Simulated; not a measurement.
# C2H5BK at 2 levels of theory: results, times and hardware

C2H5BK (SMILES B1CC1.[K]) has 9 atoms, and is taken here as neutral and with spin multiplicity 2. A run at the r²SCAN-D4/def2-SVP level (91 basis functions) needed 5.7 s, on 2 threads of an Arm Neoverse N1. Every run below took under ten seconds.

Neighbour distances: C–C 1.53 Å, B–C 1.54 Å, C–H 1.08 to 1.10 Å, B–H 1.16 Å. No bond of normal length joins C2H5B and K, which come within 3.20 Å. Single points, computed with an electronic-structure code. Settings: unrestricted. Each run used 2 threads of an Arm Neoverse N1.

| Method | Basis | Energy (hartree) | Wall time | Notes |
| --- | --- | --- | --- | --- |
| r²SCAN-D4 | def2-SVP (91 functions) | −703.65187 | 5.7 s | no search from other starts |
| HF | STO-3G (33 functions) | −695.09145 | 0.32 s |  |

No cost ratio is given, since the runs differ in settings.

The r²SCAN-D4/def2-SVP run was launched with `dft run input.yaml --threads 2 --pin off --max-ram 4350MiB --events-out events.jsonl --progress --plain --runs-dir runs`.

Times are wall-clock times, each measured once on a shared host, where other jobs can slow it. The program was a development build of December 2026, and later builds may differ in speed. Unless noted, its times include a search for a lower state from other starts. The results hold for the settings shown, and need not be converged.
